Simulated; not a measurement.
# How long does CCSD(T) take for C6H17NSi?

C6H17NSi has 25 atoms, and is taken here as neutral and with spin multiplicity 1. A run at the CCSD(T)/def2-SVP level (201 basis functions) finished in 3.8 min, on 4 threads of an Intel Xeon at 2.5 GHz, building on an earlier run.

Neighbour distances include: Si–N 1.77 Å, Si–C 1.89 to 1.90 Å, C–N 1.45 to 1.46 Å, C–C 1.54 Å. Single points, run with an electronic-structure code. Settings: no search from other starts. Each run used 4 threads of an Intel Xeon at 2.5 GHz.

| Method | Basis | Energy (hartree) | Correlation energy (hartree) | HOMO–LUMO gap (eV) | Wall time | Notes |
| --- | --- | --- | --- | --- | --- | --- |
| PBE-D4 | def2-TZVP (356 functions) | −582.74004 | – | 4.69 | 9.5 s | started from an earlier run |
| r²SCAN-D4 | def2-TZVP (356 functions) | −583.08133 | – | 5.58 | 16 s | started from an earlier run |
| HF | 6-31G (110 functions) | −580.34400 | – | 14.19 | 2.4 s |  |
| B3LYP-D4 | def2-TZVP (356 functions) | −583.35641 | – | 6.25 | 17 s | started from an earlier run |
| PBE0-D4 | def2-TZVP (356 functions) | −582.81873 | – | 6.76 | 19 s | started from an earlier run |
| ωB97X-V | def2-TZVP (356 functions) | −583.16239 | – | 10.93 | 37 s | started from an earlier run |
| MP2 | def2-TZVP (356 functions) | −582.00810 | −1.36164 | – | 23 s | 12 frozen orbitals; started from an earlier run |
| RPA@PBE | def2-TZVP (356 functions) | −582.85957 | −2.29539 | – | 29 s | 12 frozen orbitals; started from an earlier run |
| CCSD(T) | def2-SVP (201 functions) | −581.52040 | −1.29120 | – | 3.8 min | 12 frozen orbitals; started from an earlier run |

No ratio to PBE-D4/def2-TZVP is drawn for the higher levels, because of different settings or a start from an earlier run.

The CCSD(T)/def2-SVP run was launched with `dft run in.yaml --threads 4 --pin off --events-out ev --progress --plain --max-ram 4787MiB`.

Times are wall-clock times, each measured once on a shared host, where other jobs can slow it. The times of the program are those of a development build of December 2026. Results belong to these settings; their convergence is not shown here.
